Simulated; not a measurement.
# How long does r²SCAN take for C7H9Al?

C7H9Al (SMILES [C]1[CH+][C+]2CC[CH]2[AlH2-][CH-]1) has 17 atoms, and is taken here as neutral and with spin multiplicity 1. A run at the r²SCAN-D4/def2-SVP level (161 basis functions) finished in 2.5 s, on 4 threads of an Arm Neoverse V2. Every run below took under ten seconds.

Neighbour distances: Al–C 2.10 to 2.24 Å, C–C 1.24 to 1.55 Å, Al–H 1.55 to 1.56 Å, C–H 1.06 to 1.10 Å. Single points, computed with an electronic-structure code. Each one ran with 4 threads of an Arm Neoverse V2.
- r²SCAN-D4 (def2-SVP, 161 functions; no search from other starts): 2.5 s; energy −513.99263 hartree
- HF (STO-3G, 53 functions): 0.22 s; energy −505.93731 hartree

No ratio is drawn from the two times, since the runs differ in settings.

The r²SCAN-D4/def2-SVP run was launched with `dft run input.yaml --threads 4 --pin off --max-ram 7830MiB --events-out events.jsonl --progress --plain --runs-dir runs`.

Each time is the wall time of a single run on a shared host, where other jobs can slow it. The program was a development build of December 2026, and later builds may differ in speed. Unless noted, its times include a search for a lower state from other starts. Results belong to these settings; their convergence is not shown here.
